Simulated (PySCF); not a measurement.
# What OLYP and PBE0 cost for C5H10O3

C5H10O3 (SMILES OCC1COCOC1) has 18 atoms, and is taken here as neutral and with spin multiplicity 1. An NMR calculation at the PBE0/pcSseg-1 level (186 basis functions) took 25 s in PySCF, on 1 thread of an Arm Neoverse V1.

Neighbour distances: C–O 1.39 to 1.41 Å, C–C 1.53 Å, O–H 0.96 Å, C–H 1.09 to 1.11 Å. NMR calculations, run with PySCF 2.14.0 (with in-house routines). Settings: density fitting. Each one ran with 1 thread of an Arm Neoverse V1.
- OLYP (def2-SVPD, 249 functions): 58 s; mean C shielding 122.8 ppm, mean H shielding 28.38 ppm, HOMO–LUMO gap 5.52 eV
- HSE06 (MINI, 50 functions): 11 s; mean C shielding 165.5 ppm, mean H shielding 28.29 ppm, HOMO–LUMO gap 10.72 eV
- PBE0 (pcSseg-1, 186 functions): 25 s; mean C shielding 116.0 ppm, mean H shielding 28.34 ppm, HOMO–LUMO gap 8.78 eV

No ratio to OLYP/def2-SVPD is drawn for HSE06/MINI or PBE0/pcSseg-1, since the runs differ in settings.

Each time is the wall time of a single run on a shared host, where other jobs can slow it. Results belong to these settings; their convergence is not shown here.
